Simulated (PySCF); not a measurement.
# What PW91 and PBE0 cost for C6H7O

C6H7O (SMILES Cc1cccc[o+]1) has 14 atoms, and is taken here with a charge of +1 and with spin multiplicity 1. An NMR calculation at the PBE0/pcSseg-1 level (154 basis functions) took 15 s in PySCF, on 1 thread of an Arm Neoverse V2. Every run below took under a minute.

Neighbour distances: C–O 1.32 Å, C–C 1.37 to 1.47 Å, C–H 1.08 to 1.09 Å. NMR calculations with field gradients, computed with PySCF 2.14.0 (with in-house routines). Settings: pcSseg-1 (154 functions); density fitting. Each one ran with 1 thread of an Arm Neoverse V2.

| Method | Mean C shielding (ppm) | Mean H shielding (ppm) | HOMO–LUMO gap (eV) | Wall time | Notes |
| --- | --- | --- | --- | --- | --- |
| PW91 | 46.3 | 25.12 | 3.89 | 23 s | also a triplet excitation |
| PBE0 | 49.8 | 25.06 | 5.75 | 15 s |  |

No ratio is drawn from the two times, since the runs differ in settings.

Each time is the wall time of a single run on a shared host, where other jobs can slow it. Results belong to these settings; their convergence is not shown here.
